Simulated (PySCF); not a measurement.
# C3H6B at 5 levels of theory: results, times and hardware

C3H6B (SMILES [BH3-]C#CC) has 10 atoms, and is taken here with a charge of −1 and with spin multiplicity 1. A run at the CCSD(T)/pcseg-1 level (86 basis functions) finished in 23 s in PySCF, on 1 thread of an Intel Xeon at 2.7 GHz.

Neighbour distances: C–C 1.21 to 1.46 Å, B–C 1.58 Å, C–H 1.10 Å, B–H 1.23 Å. Single points, run with PySCF 2.14.0. Each run used 1 thread of an Intel Xeon at 2.7 GHz.

| Method | Basis | Energy (hartree) | Correlation energy (hartree) | HOMO–LUMO gap (eV) | Wall time | Notes |
| --- | --- | --- | --- | --- | --- | --- |
| HF | def2-SVP (86 functions) | −141.61975 | – | 12.58 | 6.6 s | also forces |
| B3LYP | 6-31G* (72 functions) | −142.74777 | – | 7.45 | 25 s | Cartesian functions; also forces |
| PBE0 | def2-SVP (86 functions) | −142.45363 | – | 6.99 | 34 s | also forces |
| MP2 | aug-cc-pVDZ (146 functions) | −142.27108 | −0.53221 | – | 77 s | 4 frozen orbitals; also forces |
| CCSD(T) | pcseg-1 (86 functions) | −142.25617 | −0.56711 | – | 23 s | 4 frozen orbitals |

With matching settings and hardware, PBE0/def2-SVP took about 5.2 times as long as HF/def2-SVP. No ratio to HF/def2-SVP is drawn for B3LYP/6-31G*, MP2/aug-cc-pVDZ or CCSD(T)/pcseg-1, since the runs differ in settings.

The CCSD(T)/pcseg-1 run was launched with `OMP_NUM_THREADS=1 python calc.py`.

Times are wall-clock times, each measured once on a shared host, where other jobs can slow it. The results hold for the settings shown, and need not be converged.
